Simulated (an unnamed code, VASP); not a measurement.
# KNaCl2: results and run times by method

The system is a crystal of composition KNaCl2. A relaxation of cell and atoms at the r²SCAN+rVV10 level (8 atoms, 6×6×2 k mesh) took 20 s in the unnamed code, on 4 threads of an Arm Neoverse V2.

Starting cell: 8 atoms, space group P6_3/mmc, edges of 4.129, 4.129 and 14.048 Å, angles of 90°, 90° and 120°, 25.92 Å³ per atom. Relaxation of cell and atoms, run with the unnamed code. Settings: plane waves to 500 eV with PAW; a 6×6×2 k mesh; no spin polarisation. r²SCAN+rVV10 took 20 s on 4 threads of an Arm Neoverse V2. Result: relaxed volume 25.68 Å³/atom, gap 5.58 eV.

The cell is the same as at the start above. Single point with forces and stress, run with VASP 6.6.1. Settings: plane waves to 500 eV with PAW (Cl, K_sv, Na_pv); a 6×6×2 k mesh; no spin polarisation; PBEsol. Result: gap 4.83 eV, pressure 0.0 GPa, largest force 0.005 eV/Å.

The r²SCAN+rVV10 run was launched with `dft run input.yaml --threads 4 --pin off --max-ram 4608MiB --backend cpu --events-out ev --progress --plain --runs-dir out`.

Each time is the wall time of a single run on a host shared with other jobs, which makes it rough. The unnamed code was a development build of December 2026, and later builds may differ in speed. Gaps are read on the k mesh, which can miss the band edges. Results belong to these settings; their convergence is not shown here.
